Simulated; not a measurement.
# Timings for C15H10F6INO4S2: PBE and PBE0

C15H10F6INO4S2 (SMILES O=S1(=O)[N-]S(=O)(=O)C(F)(F)C(F)(F)C1(F)F.c1ccc([I+]c2ccccc2)cc1) has 39 atoms, and is taken here as neutral and with spin multiplicity 3, which need not be its ground state. A run at the PBE0-D4/def2-TZVP level (990 basis functions) finished in 50 s, on one NVIDIA H100 GPU and 2 threads of an AMD EPYC 7R13 (Zen 3).

Neighbour distances include: C–I 2.14 Å, S–O 1.48 Å, N–S 1.63 Å, C–S 1.90 Å. No bond of normal length joins C3F6NO4S2 and C12H10I, which come within 2.77 Å. Single points, computed with an electronic-structure code. Settings: def2-TZVP (990 functions); unrestricted; no search from other starts; density fitting; core potential. Each run used one NVIDIA H100 GPU and 2 threads of an AMD EPYC 7R13 (Zen 3).
- PBE-D4 (started from an earlier run): 31 s; energy −2624.88679 hartree
- PBE0-D4: 50 s; energy −2624.94002 hartree

No cost ratio is given, since the runs differ in settings.

The PBE0-D4 run was launched with `dft run in.yaml --threads 2 --pin off --events-out ev --progress --plain --max-ram 32768MiB --backend cuda --devices 0, --max-vram 18GiB`.

Times are wall-clock times, each measured once on a host shared with other jobs, which makes it rough. Other jobs may have used the GPU too. The times of the program are those of a development build of December 2026. Results belong to these settings; their convergence is not shown here.
